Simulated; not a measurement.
# The cost of calculations on CH7Al2B

CH7Al2B (SMILES C[BH][AlH][AlH2]) has 11 atoms, and is taken here as neutral and with spin multiplicity 1. A run at the CCSD(T)/def2-TZVPP level (244 basis functions) took 4.9 min, on 2 threads of an Intel Xeon Platinum 8175M (Skylake). Every run below took under ten minutes.

Neighbour distances include: Al–Al 2.59 Å, Al–B 2.12 Å, B–C 1.56 Å, Al–H 1.60 Å. Single points, run with an electronic-structure code. Each one ran with 2 threads of an Intel Xeon Platinum 8175M (Skylake).

| Method | Basis | Energy (hartree) | Correlation energy (hartree) | HOMO–LUMO gap (eV) | Dipole (D) | Wall time | Notes |
| --- | --- | --- | --- | --- | --- | --- | --- |
| LDA | def2-TZVPP (244 functions) | −549.16709 | – | 2.36 | – | 2.9 s |  |
| revPBE-D4 | def2-TZVPP (244 functions) | −551.88765 | – | 2.55 | – | 4.6 s |  |
| B97M-V | def2-TZVPP (244 functions) | −551.89776 | – | 2.77 | – | 12 s |  |
| r²SCAN-D4 | def2-TZVPP (244 functions) | −551.88900 | – | 2.91 | 1.27 | 7.0 s | also forces |
| HSE06-D4 | def2-TZVPP (244 functions) | −551.65923 | – | 3.50 | – | 6.5 s |  |
| PBE0-D4 | def2-TZVPP (244 functions) | −551.67690 | – | 4.26 | – | 6.5 s |  |
| r²SCAN0-D4 | def2-TZVPP (244 functions) | −551.87750 | – | 4.49 | – | 8.0 s |  |
| B2PLYP | def2-TZVPP (244 functions) | −551.68390 | – | – | – | 9.0 s | 12 frozen orbitals |
| MP2 | def2-QZVPP (464 functions) | −550.91735 | −0.45870 | – | – | 34 s | 12 frozen orbitals |
| RPA@PBE | def2-TZVPP (244 functions) | −551.23969 | −0.84865 | – | – | 11 s | 12 frozen orbitals |
| CCSD(T) | def2-TZVPP (244 functions) | −550.95167 | −0.51006 | – | – | 4.9 min | 12 frozen orbitals |

At the same numerical settings on the same kind of machine, B2PLYP/def2-TZVPP took about 3.1 times as long as LDA/def2-TZVPP, RPA@PBE/def2-TZVPP about 3.8 times and CCSD(T)/def2-TZVPP about 100 times. No ratio to LDA/def2-TZVPP is drawn for r²SCAN-D4/def2-TZVPP or MP2/def2-QZVPP, since the runs differ in settings.

The CCSD(T)/def2-TZVPP run was launched with `dft run in.yaml --threads 2 --pin off --events-out ev --progress --plain --max-ram 4352MiB`.

Each time is the wall time of a single run on a shared host, where other jobs can slow it. The program was a development build of December 2026, and later builds may differ in speed. Unless noted, its times include a search for a lower state from other starts. Results belong to these settings; their convergence is not shown here.
